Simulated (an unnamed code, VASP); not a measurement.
# TiRu2Al at 2 levels of theory: results, times and hardware

The system is a crystal of composition TiRu2Al. A relaxation of cell and atoms at the r²SCAN level (4 atoms, 14×14×14 k mesh) finished in 2.5 min in the unnamed code, on 1 thread of an Arm Neoverse N1.

Starting cell: 4 atoms, space group Fm-3m, edges of 4.306 Å, angles of 60°, 14.11 Å³ per atom. Relaxation of cell and atoms, run with the unnamed code. Settings: plane waves to 500 eV with PAW; a 14×14×14 k mesh; no spin polarisation. r²SCAN took 2.5 min on 1 thread of an Arm Neoverse N1. Result: relaxed volume 13.86 Å³/atom, no gap.

The cell is the same as at the start above. Single point with fields on a grid, run with VASP 6.6.1. Settings: plane waves to 500 eV with PAW (Al, Ru_pv, Ti_sv); a 6×6×6 k mesh; no spin polarisation; PBE. Result: no gap, pressure −0.1 GPa.

The r²SCAN run was launched with `dft run input.yaml --threads 1 --pin off --max-ram 2560MiB --backend cpu --events-out ev --progress --plain --runs-dir out`.

Times are wall-clock times, each measured once on a shared host, where other jobs can slow it. The unnamed code was a development build of December 2026, and later builds may differ in speed. The results hold for the settings shown, and need not be converged.
